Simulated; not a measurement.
Timings for W2O4: PBE, CCSD(T) and more

W2O4 has 6 atoms, and is taken here as neutral and with spin multiplicity 3, which need not be its ground state. A run at the CCSD(T)/def2-SVP level (120 basis functions) took 2.2 min, on 4 threads of an Arm Neoverse V2, building on an earlier run. Every run below took under five minutes.

Neighbour distances: W–W 2.70 Å, W–O 1.71 to 1.97 Å. Single points, computed with an electronic-structure code. Settings: unrestricted; no search from other starts; core potential; started from an earlier run. Each one ran with 4 threads of an Arm Neoverse V2.

Method     Basis                      Energy (hartree)  Correlation energy (hartree)  Wall time  Notes
BLYP-D4    def2-TZVP (204 functions)  −435.37434        –                             4.1 s
PBE-D4     def2-TZVP (204 functions)  −435.19305        –                             3.7 s
r²SCAN-D4  def2-TZVP (204 functions)  −435.32241        –                             8.5 s
B3LYP-D4   def2-TZVP (204 functions)  −435.41953        –                             7.0 s
PBE0-D4    def2-TZVP (204 functions)  −435.02704        –                             7.0 s
MP2        def2-TZVP (204 functions)  −434.15458        −1.68653                      6.0 s      4 frozen orbitals
CCSD(T)    def2-SVP (120 functions)   −433.44608        −1.40790                      2.2 min    4 frozen orbitals

No ratio to PBE-D4/def2-TZVP is drawn for the higher levels, because of different settings or a start from an earlier run. ⟨S²⟩ of the unrestricted determinant reaches 3.34, against 2.00 for a pure spin state. The T1 diagnostic reaches 0.053, so coupled cluster is less dependable here than usual.

The CCSD(T)/def2-SVP run was launched with:
    dft run in.yaml --threads 4 --pin off --events-out ev --progress --plain --max-ram 4787MiB

Each time is the wall time of a single run on a shared host, where other jobs can slow it. The program was a development build of December 2026, and later builds may differ in speed. Results belong to these settings; their convergence is not shown here.
